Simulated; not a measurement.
# How long does CCSD(T) take for CHLiNaSe?

CHLiNaSe has 5 atoms, and is taken here with a charge of −1 and with spin multiplicity 1. A run at the CCSD(T)/def2-SVPD level (99 basis functions) needed 22 s, on 1 thread of an Arm Neoverse V1.

Neighbour distances include: C–Se 1.81 Å, Li–Se 2.56 Å, Na–Li 3.46 Å, Li–C 1.99 Å. Single points, computed with an electronic-structure code. Hardware for each run: 1 thread of an Arm Neoverse V1.

| Method | Basis | Energy (hartree) | Correlation energy (hartree) | HOMO–LUMO gap (eV) | Wall time | Notes |
| --- | --- | --- | --- | --- | --- | --- |
| PBE0 | def2-TZVPD (155 functions) | −2609.63045 | – | 1.35 | 12 s | also forces |
| MP2 | def2-TZVPPD (168 functions) | −2608.24665 | −0.65236 | – | 6.3 s | 11 frozen orbitals |
| CCSD(T) | def2-SVPD (99 functions) | −2607.63538 | −0.44447 | – | 22 s | 11 frozen orbitals |

No ratio to PBE0/def2-TZVPD is drawn for MP2/def2-TZVPPD or CCSD(T)/def2-SVPD, since the runs differ in settings.

Another geometry was used too. Neighbour distances include: C–Se 1.81 Å, Li–Se 2.67 Å, Na–Li 2.52 Å, Li–C 2.05 Å. Single point, computed with an electronic-structure code. Settings: def2-SVPD (99 functions); no search from other starts. r²SCAN-D4 took 4.5 s on 1 thread of an Arm Neoverse V1. Result: energy −2609.60243 hartree.

The CCSD(T)/def2-SVPD run was launched with `dft run input.yaml --threads 1 --pin off --max-ram 2610MiB --events-out events.jsonl --progress --plain --runs-dir runs`.

Times are wall-clock times, each measured once on a shared host, where other jobs can slow it. The times of the program are those of a development build of December 2026. Unless noted, its times include a search for a lower state from other starts. The results hold for the settings shown, and need not be converged.
